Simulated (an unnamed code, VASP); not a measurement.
# The cost of calculations on CaSi23O48

The system is a supercell of composition CaSi23O48. A run at the r²SCAN level (72 atoms, 1×1×1 k mesh) took 28 s in the unnamed code, on 8 threads of an Intel Xeon Platinum 8488C (Sapphire Rapids).

Cell: 72 atoms, edges of 10.042, 10.042 and 11.019 Å, angles of 90°, 90° and 120°, 13.36 Å³ per atom. Single points with forces, run with the unnamed code. Settings: a 1×1×1 k mesh; spin-polarised; total moment held. Hardware for each run: 8 threads of an Intel Xeon Platinum 8488C (Sapphire Rapids).
- PBE (plane waves to 420 eV with PAW (an earlier set); started from an earlier run): 3.6 s; gap 0.01 eV, largest force 0.011 eV/Å, net moment 2.00 μB
- r²SCAN (plane waves to 500 eV with PAW (an earlier set)): 28 s; gap 0.01 eV, largest force 0.389 eV/Å, net moment 2.00 μB

No ratio is drawn from the two times, since the runs differ in settings.

Cell: 72 atoms, edges of 10.042, 10.042 and 11.019 Å, angles of 90°, 90° and 120°, 13.36 Å³ per atom. Its atoms' positions may differ from those above. Single point with forces and stress, run with VASP 6.6.1. Settings: plane waves to 580 eV with PAW (Ca_sv, O, Si); a 1×1×1 k mesh; no spin polarisation. r²SCAN result: pressure −4.0 GPa, largest force 0.444 eV/Å.

The r²SCAN (unnamed code) run was launched with `dft run input.yaml --threads 8 --pin off --max-ram 19783MiB --backend cpu --events-out ev --progress --plain --runs-dir out`.

Each time is the wall time of a single run on a shared host, where other jobs can slow it. The times of the unnamed code are those of a development build of December 2026. With spin, its times can include a search for a lower state. Gaps lie between the cell's highest filled and lowest empty level on the k mesh. The 1×1×1 mesh is coarse, and a denser one would cost more. Results belong to these settings; their convergence is not shown here.
